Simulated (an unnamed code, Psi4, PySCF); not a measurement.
# C2H2N at 21 levels of theory: results, times and hardware

C2H2N (SMILES [CH2]C#N) has 5 atoms, and is taken here as neutral and with spin multiplicity 2. A geometry optimisation at the MP2/def2-TZVPP level (121 basis functions) finished in 18 s in the unnamed code, on 2 threads of an Intel Xeon Platinum 8488C (Sapphire Rapids).

Neighbour distances: C–N 1.16 Å, C–C 1.38 Å, C–H 1.08 Å. Single points, run with the unnamed code. Settings: STO-3G (17 functions); unrestricted. Hardware for each run: 1 thread of an Arm Neoverse V1.

| Method | Energy (hartree) | Correlation energy (hartree) | Wall time | Notes |
| --- | --- | --- | --- | --- |
| PBE | −130.23637 | – | 1.4 s |  |
| revPBE | −130.38074 | – | 1.4 s |  |
| r²SCAN | −130.34288 | – | 3.9 s |  |
| HF | −129.64595 | – | 0.10 s |  |
| HSE06 | −130.25022 | – | 2.0 s |  |
| PBE0 | −130.25754 | – | 1.6 s |  |
| ωB97M-V | −130.38633 | – | 20 s |  |
| B2PLYP | −130.20208 | – | 1.8 s | 3 frozen orbitals |
| MP2 | −129.78985 | −0.14390 | 0.10 s | 3 frozen orbitals |
| RPA@PBE | −129.91427 | −0.29245 | 1.7 s | 3 frozen orbitals |
| CCSD(T) | −129.84174 | −0.19579 | 0.28 s | 3 frozen orbitals |
| CCSDT | −129.84199 | −0.19604 | 1.2 s | 3 frozen orbitals |
| CCSDT(Q) | −129.84330 | −0.19735 | 1.6 s | 3 frozen orbitals |
| CCSDTQ | −129.84372 | −0.19777 | 74 s | 3 frozen orbitals |
| full CI | −129.84377 | – | 2.6 min | 3 frozen orbitals |

No ratio to PBE is drawn for the higher levels, because of different settings or searches for a lower state. ⟨S²⟩ of the unrestricted determinant reaches 1.06, against 0.75 for a pure spin state. CCSDTQ lies 1.98 millihartree below CCSD(T). The T1 diagnostic reaches 0.046, so coupled cluster is less dependable here than usual.

Neighbour distances at the start: C–N 1.16 Å, C–C 1.38 Å, C–H 1.08 Å. Geometry optimisations, run with the unnamed code. Settings: unrestricted.

| Method | Basis | Energy (hartree) | Correlation energy (hartree) | Dipole (D) | Wall time | Hardware | Notes |
| --- | --- | --- | --- | --- | --- | --- | --- |
| PBE-D4 | def2-TZVPP (121 functions) | −131.98223 | – | 3.38 | 10 s | 2 threads, Intel Xeon Platinum 8488C (Sapphire Rapids) |  |
| r²SCAN-D4 | def2-TZVPP (121 functions) | −132.07066 | – | 3.52 | 12 s | 2 threads, Intel Xeon Platinum 8488C (Sapphire Rapids) |  |
| B3LYP-D4 | def2-TZVPP (121 functions) | −132.15321 | – | 3.47 | 8.6 s | 2 threads, Intel Xeon Platinum 8488C (Sapphire Rapids) |  |
| B2PLYP | def2-TZVPP (121 functions) | −132.03674 | – | – | 43 s | 2 threads, Intel Xeon Platinum 8488C (Sapphire Rapids) | 3 frozen orbitals |
| MP2 | def2-TZVPP (121 functions) | −131.81484 | −0.45760 | – | 18 s | 2 threads, Intel Xeon Platinum 8488C (Sapphire Rapids) | 3 frozen orbitals |
| CCSD(T) | cc-pV(T+d)Z | −131.86379 | −0.51210 | – | 3.7 min | 8 threads, AMD EPYC 7R43 (Zen 3) | 3 frozen orbitals |

No ratio to PBE-D4/def2-TZVPP is drawn for the higher levels, because of different hardware or settings or possibly different numbers of steps. ⟨S²⟩ of the unrestricted determinant reaches 0.95, against 0.75 for a pure spin state.

Neighbour distances: C–N 1.16 Å, C–C 1.38 Å, C–H 1.08 Å. Single points, run with Psi4 1.11. Settings: unrestricted.

| Method | Basis | Energy (hartree) | Correlation energy (hartree) | Dipole (D) | Notes |
| --- | --- | --- | --- | --- | --- |
| PBE | def2-TZVP (105 functions) | −131.97903 | – | 3.38 | also forces |
| r²SCAN | cc-pVTZ (118 functions) | −132.06647 | – | 3.48 | also forces |
| B3LYP | pcseg-3 (246 functions) | −132.07331 | – | 3.48 | density fitting with cc-pvqz-jkfit |
| MP2 | cc-pVTZ (118 functions) | −131.80952 | −0.45727 | – | 3 frozen orbitals |

No ratio to PBE/def2-TZVP is drawn for r²SCAN/cc-pVTZ, B3LYP/pcseg-3 or MP2/cc-pVTZ, since the runs differ in hardware and settings. ⟨S²⟩ of the unrestricted determinant reaches 0.93, against 0.75 for a pure spin state.

Another geometry was used too. Neighbour distances: C–N 1.17 Å, C–C 1.38 Å, C–H 1.09 Å. Single points, run with PySCF 2.14.0 (with in-house routines). Settings: def2-TZVP (105 functions); unrestricted; density fitting. Hardware for each run: 1 thread of an Intel Xeon 6975P-C (Granite Rapids).

| Method | Energy (hartree) | Dipole (D) |
| --- | --- | --- |
| PBE-D3(BJ) | −131.98177 | 3.39 |
| r²SCAN-D3(BJ) | −132.06984 | 3.53 |
| HSE06 | −131.99532 | 3.52 |

No ratio to PBE-D3(BJ) is drawn for r²SCAN-D3(BJ) or HSE06, because of different settings or a very short run.

The MP2/def2-TZVPP run was launched with `dft run input.yaml --threads 2 --pin off --max-ram 5120MiB --backend cpu --events-out ev --progress --plain --runs-dir out`.

Each time is the wall time of a single run on a shared host, where other jobs can slow it. The unnamed code was a development build of December 2026, and later builds may differ in speed. Unless noted, its times include a search for a lower state from other starts. The results hold for the settings shown, and need not be converged.
